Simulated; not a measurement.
# Timings for Li8Nb7RuO23: PBE, HSE06 and more

The system is a supercell of composition Li8Nb7RuO23 with a charge of +1 per cell. A run at the HSE06 level (39 atoms, 1×1×1 shifted k mesh) finished in 2.2 min, on 8 threads of an Arm Neoverse V2, building on an earlier run. Every run below took under five minutes.

Cell: 39 atoms, edges of 5.550, 11.101 and 11.101 Å, angles of 55.7°, 11.18 Å³ per atom. Single points with forces, computed with an electronic-structure code. Settings: a 1×1×1 shifted k mesh; spin-polarised; total moment held.

| Method | Basis | Gap (eV) | Largest force (eV/Å) | Net moment (μB) | Wall time | Hardware | Notes |
| --- | --- | --- | --- | --- | --- | --- | --- |
| PBE | PAW (an earlier set), 550 eV | 0.41 | 0.029 | 2.00 | 3.9 s | 1 × NVIDIA H100 + 2 threads, AMD EPYC 7R13 (Zen 3) |  |
| r²SCAN | PAW (an earlier set), 500 eV | 0.88 | 0.227 | 2.00 | 4.5 s | 1 × NVIDIA H100 + 2 threads, AMD EPYC 7R13 (Zen 3) |  |
| HSE06 | PAW (an earlier set), 420 eV | 2.20 | 0.607 | 2.00 | 2.2 min | 8 threads, Arm Neoverse V2 | started from an earlier run; also populations, field gradients and analysis of states |
| HSE06 | PAW (an earlier set), 420 eV | 2.20 | 0.608 | 2.00 | 33 s | 1 × NVIDIA H100 + 2 threads, AMD EPYC 7R13 (Zen 3) | started from an earlier run; also populations, field gradients and analysis of states |

No ratio to PBE is drawn for r²SCAN, HSE06 (CPU) or HSE06 (GPU), since the runs differ in hardware or settings.

The HSE06 (CPU) run was launched with `dft run input.yaml --threads 8 --pin off --max-ram 18841MiB --backend cpu --events-out ev --progress --plain --runs-dir out`.

Each time is the wall time of a single run on a host shared with other jobs, which makes it rough. Other jobs may have used the GPU too. The times of the program are those of a development build of December 2026. With spin, its times can include a search for a lower state. Gaps lie between the cell's highest filled and lowest empty level on the k mesh. The 1×1×1 mesh is coarse, and a denser one would cost more. The results hold for the settings shown, and need not be converged.
